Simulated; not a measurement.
# AgGa63As64 at 2 levels of theory: results, times and hardware

The system is a supercell of composition AgGa63As64 with a charge of −2 per cell. A run at the HSE06 level (128 atoms, 1×1×1 shifted k mesh) needed 4.2 min, on one NVIDIA GB200 GPU and 8 threads of an Arm Neoverse V2. Every run below took under five minutes.

Cell: 128 atoms, edges of 16.009 Å, angles of 60°, 22.67 Å³ per atom. Single point with forces, populations and analysis of states, run with an electronic-structure code. Settings: plane waves to 420 eV with PAW; a 1×1×1 shifted k mesh; no spin polarisation; symmetry off. HSE06 took 4.2 min on one NVIDIA GB200 GPU and 8 threads of an Arm Neoverse V2. Result: largest force 0.255 eV/Å.

At one k point in this cell, the results of HSE06 may be off.

Starting cell: 128 atoms, edges of 16.009 Å, angles of 60°, 22.67 Å³ per atom. Its atoms' positions may differ from those above. Relaxation of the atoms, run with an electronic-structure code. Further output: populations. Settings: plane waves to 420 eV with PAW; a 1×1×1 shifted k mesh; no spin polarisation; symmetry off. PBEsol took 10 s on one NVIDIA GB200 GPU and 8 threads of an Arm Neoverse V2. Result: gap 0.67 eV.

The HSE06 run was launched with `dft run in.yaml --threads 8 --pin off --max-ram 118750MiB --runs-dir r --events-out ev --progress --plain --backend cuda --devices 0, --max-vram 170GiB`.

Times are wall-clock times, each measured once on a host shared with other jobs, which makes it rough. Other jobs may have used the GPU too. The program was a development build of December 2026, and later builds may differ in speed. Gaps lie between the cell's highest filled and lowest empty level on the k mesh. The results hold for the settings shown, and need not be converged.
